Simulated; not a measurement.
Timings for BeN: PBE, CCSD(T) and more

BeN has 2 atoms, and is taken here as neutral and with spin multiplicity 6, which need not be its ground state. A run at the CCSD(T)/def2-QZVPP level (93 basis functions) finished in 1.7 s, on 4 threads of an Arm Neoverse V1. Every run below took under ten seconds.

Neighbour distances: Be–N 1.60 Å. Single points, run with an electronic-structure code. Settings: def2-QZVPP (93 functions); unrestricted.

Method   Energy (hartree)  Correlation energy (hartree)  Wall time  Hardware                    Notes
BLYP     −69.10982         –                             1.4 s      1 thread, Arm Neoverse V1
PBE      −69.03363         –                             1.5 s      1 thread, Arm Neoverse V1
B97M-V   −69.14524         –                             6.5 s      1 thread, Arm Neoverse V1
r²SCAN   −69.10844         –                             2.6 s      1 thread, Arm Neoverse V1
HF       −68.86229         –                             0.55 s     1 thread, Arm Neoverse V1
B3LYP    −69.13792         –                             1.6 s      1 thread, Arm Neoverse V1
PBE0     −69.05190         –                             1.3 s      1 thread, Arm Neoverse V1
ωB97M-V  −69.10357         –                             3.6 s      1 thread, Arm Neoverse V1
B2PLYP   −69.07946         –                             1.7 s      1 thread, Arm Neoverse V1   2 frozen orbitals
CCSD(T)  −68.99413         −0.13184                      1.7 s      4 threads, Arm Neoverse V1  2 frozen orbitals

No ratio to PBE is drawn for the higher levels, because of different hardware or searches for a lower state.

The CCSD(T) run was launched with:
    dft run in.yaml --threads 4 --pin off --events-out ev --progress --plain --max-ram 9574MiB

Times are wall-clock times, each measured once on a shared host, where other jobs can slow it. The times of the program are those of a development build of December 2026. Unless noted, its times include a search for a lower state from other starts. Results belong to these settings; their convergence is not shown here.
